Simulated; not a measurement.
# The cost of calculations on Si48C47Se

The system is a supercell of composition Si48C47Se with a charge of −1 per cell. A run at the HSE06 level (96 atoms, 1×1×1 shifted k mesh) took 30 s, on one NVIDIA GB200 GPU and 8 threads of an Arm Neoverse V2. Every run below took under a minute.

Cell: 96 atoms, edges of 9.234, 10.663 and 10.076 Å, angles of 90°, 10.33 Å³ per atom. Single point with forces, populations and analysis of states, run with an electronic-structure code. Settings: plane waves to 420 eV with PAW; a 1×1×1 shifted k mesh; spin-polarised; symmetry off. HSE06 took 30 s on one NVIDIA GB200 GPU and 8 threads of an Arm Neoverse V2. Result: largest force 0.476 eV/Å.

At one k point in this cell, the results of HSE06 may be off.

Starting cell: 96 atoms, edges of 9.234, 10.663 and 10.076 Å, angles of 90°, 10.33 Å³ per atom. Its atoms' positions may differ from those above. Relaxation of the atoms, computed with an electronic-structure code. Further output: populations. Settings: plane waves to 420 eV with PAW; a 1×1×1 shifted k mesh; spin-polarised; symmetry off. PBEsol took 16 s on one NVIDIA GB200 GPU and 8 threads of an Arm Neoverse V2. Result: gap 0.18 eV, net moment 1.00 μB.

The HSE06 run was launched with `dft run in.yaml --threads 8 --pin off --max-ram 118750MiB --runs-dir r --events-out ev --progress --plain --backend cuda --devices 0, --max-vram 170GiB`.

Times are wall-clock times, each measured once on a host shared with other jobs, which makes it rough. Other jobs may have used the GPU too. The times of the program are those of a development build of December 2026. With spin, its times can include a search for a lower state. Gaps lie between the cell's highest filled and lowest empty level on the k mesh. Results belong to these settings; their convergence is not shown here.
